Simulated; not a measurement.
# How long does CCSD(T) take for AlSiNH3F?

AlSiNH3F (SMILES [F][AlH][NH][SiH]) has 7 atoms, and is taken here as neutral and with spin multiplicity 1. A run at the CCSD(T)/def2-TZVP level (154 basis functions) needed 68 s, on 1 thread of an AMD EPYC (Zen 3). Every run below took under five minutes.

Neighbour distances include: Al–F 1.66 Å, Si–N 1.74 Å, Al–N 1.81 Å, Si–H 1.54 Å. Single points, run with an electronic-structure code. Each one ran with 1 thread of an AMD EPYC (Zen 3).
- PBE0 (def2-TZVPD, 190 functions; also forces): 19 s; energy −688.09678 hartree, HOMO–LUMO gap 4.52 eV, dipole 0.28 D
- CCSD(T) (def2-TZVP, 154 functions; 12 frozen orbitals): 68 s; energy −687.35235 hartree, correlation energy −0.68362 hartree

No cost ratio is given, since the runs differ in settings.

Another geometry was used too. Neighbour distances include: Al–F 1.65 Å, Si–N 1.74 Å, Al–N 1.79 Å, Si–H 1.51 Å. Single point, run with an electronic-structure code. Settings: def2-SVP (79 functions); no search from other starts. r²SCAN-D4 took 4.5 s on 1 thread of an AMD EPYC (Zen 3). Result: energy −687.98338 hartree, HOMO–LUMO gap 2.97 eV.

The CCSD(T)/def2-TZVP run was launched with `dft run input.yaml --threads 1 --pin off --max-ram 2610MiB --events-out events.jsonl --progress --plain --runs-dir runs`.

Each time is the wall time of a single run on a host shared with other jobs, which makes it rough. The program was a development build of December 2026, and later builds may differ in speed. Unless noted, its times include a search for a lower state from other starts. Results belong to these settings; their convergence is not shown here.
